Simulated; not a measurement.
# What HF and r²SCAN cost for C2H8BGa

C2H8BGa has 12 atoms, and is taken here as neutral and with spin multiplicity 1. A run at the r²SCAN-D4/def2-SVP level (114 basis functions) needed 1.6 s, on 2 threads of an Arm Neoverse V2. Every run below took under ten seconds.

Neighbour distances: Ga–C 2.21 Å, B–C 1.50 Å, C–H 1.08 to 1.10 Å, B–H 1.18 Å. No bond of normal length joins CH4BGa and CH4, which come within 2.58 Å. Single points, run with an electronic-structure code. Each run used 2 threads of an Arm Neoverse V2.

| Method | Basis | Energy (hartree) | Wall time | Notes |
| --- | --- | --- | --- | --- |
| r²SCAN-D4 | def2-SVP (114 functions) | −2030.28643 | 1.6 s | no search from other starts |
| HF | STO-3G (41 functions) | −2004.62535 | 0.68 s |  |

No cost ratio is given, since the runs differ in settings.

The r²SCAN-D4/def2-SVP run was launched with `dft run input.yaml --threads 2 --pin off --max-ram 4350MiB --events-out events.jsonl --progress --plain --runs-dir runs`.

Times are wall-clock times, each measured once on a host shared with other jobs, which makes it rough. The program was a development build of December 2026, and later builds may differ in speed. Unless noted, its times include a search for a lower state from other starts. The results hold for the settings shown, and need not be converged.
